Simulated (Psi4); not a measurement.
# How long does B3LYP take for C2H3NO?

C2H3NO (SMILES N=C[CH][O-]) has 7 atoms, and is taken here with a charge of −1 and with spin multiplicity 2. A run at the B3LYP/def2-SVPD level (107 basis functions) needed 34 s in Psi4, on 1 thread of an Intel Xeon 6975P-C (Granite Rapids).

Neighbour distances include: C–O 1.27 Å, C–N 1.32 Å, C–C 1.40 Å, N–H 1.03 Å. Single points, computed with Psi4 1.11. Settings: def2-SVPD (107 functions); unrestricted. Hardware for each run: 1 thread of an Intel Xeon 6975P-C (Granite Rapids).

| Method | Energy (hartree) | Wall time | Notes |
| --- | --- | --- | --- |
| M06-L | −207.81018 | 60 s | also forces |
| B3LYP | −207.84683 | 34 s | also forces |
| BHLYP | −207.71351 | 35 s | also forces |
| PBE0 | −207.60498 | 27 s |  |

On like hardware and at like settings, BHLYP took about 0.59 times as long as M06-L. A ratio under one can come from fewer iterations or a quieter host. No ratio to M06-L is drawn for B3LYP or PBE0, since the runs differ in settings. The highest filled level lies above zero in at least one run, where the extra charge is then held only by the finite basis.

The B3LYP run was launched with `python run.py`.

Times are wall-clock times, each measured once on a shared host, where other jobs can slow it. Results belong to these settings; their convergence is not shown here.
